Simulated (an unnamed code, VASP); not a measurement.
# Rb3LuF6: results and run times by method

The system is a crystal of composition Rb3LuF6. A relaxation of cell and atoms at the r²SCAN+rVV10 level (10 atoms, 6×6×6 k mesh) needed 1.8 min in the unnamed code, on 4 threads of an Arm Neoverse V1.

Starting cell: 10 atoms, space group I4/mmm, edges of 6.821 Å, angles of 118.7°, 118.7° and 92.3°, 22.86 Å³ per atom. Relaxation of cell and atoms, run with the unnamed code. Settings: plane waves to 500 eV with PAW; a 6×6×6 k mesh; no spin polarisation. r²SCAN+rVV10 took 1.8 min on 4 threads of an Arm Neoverse V1. Result: relaxed volume 22.08 Å³/atom, gap 4.56 eV.

The cell is the same as at the start above. Single point with forces and stress, computed with VASP 6.6.1. Settings: plane waves to 600 eV with PAW (F, Lu, Rb_sv); a 4×4×4 k mesh; no spin polarisation. PBEsol result: gap 4.16 eV, pressure 0.2 GPa, largest force 0.090 eV/Å.

The r²SCAN+rVV10 run was launched with `dft run input.yaml --threads 4 --pin off --max-ram 4608MiB --backend cpu --events-out ev --progress --plain --runs-dir out`.

Times are wall-clock times, each measured once on a shared host, where other jobs can slow it. The times of the unnamed code are those of a development build of December 2026. Gaps are read on the k mesh, which can miss the band edges. The results hold for the settings shown, and need not be converged.
